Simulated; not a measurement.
# What ωB97X and PBE0 cost for GeSiH4S

GeSiH4S has 7 atoms, and is taken here with a charge of +1 and with spin multiplicity 2. A run at the PBE0/def2-TZVPD level (179 basis functions) took 55 s, on 2 threads of an Arm Neoverse V1. Every run below took under five minutes.

Neighbour distances include: Ge–S 2.30 Å, Ge–Si 2.30 Å, Si–S 2.15 Å, Ge–H 1.53 Å. Single point, run with an electronic-structure code. Settings: def2-TZVPD (179 functions); unrestricted. PBE0 took 55 s on 2 threads of an Arm Neoverse V1. Result: energy −2766.27594 hartree.

Another geometry was used too. Neighbour distances include: Ge–S 2.28 Å, Ge–Si 2.29 Å, Si–S 2.13 Å, Ge–H 1.53 Å. Single point, computed with an electronic-structure code. Settings: aug-pcseg-2 (251 functions); restricted open-shell. ωB97X took 1.9 min on 2 threads of an Arm Neoverse V1. Result: energy −2766.88466 hartree.

The PBE0/def2-TZVPD run was launched with `dft run input.yaml --threads 2 --pin off --max-ram 4350MiB --events-out events.jsonl --progress --plain --runs-dir runs`.

Each time is the wall time of a single run on a host shared with other jobs, which makes it rough. The times of the program are those of a development build of December 2026. Unless noted, its times include a search for a lower state from other starts. Results belong to these settings; their convergence is not shown here.
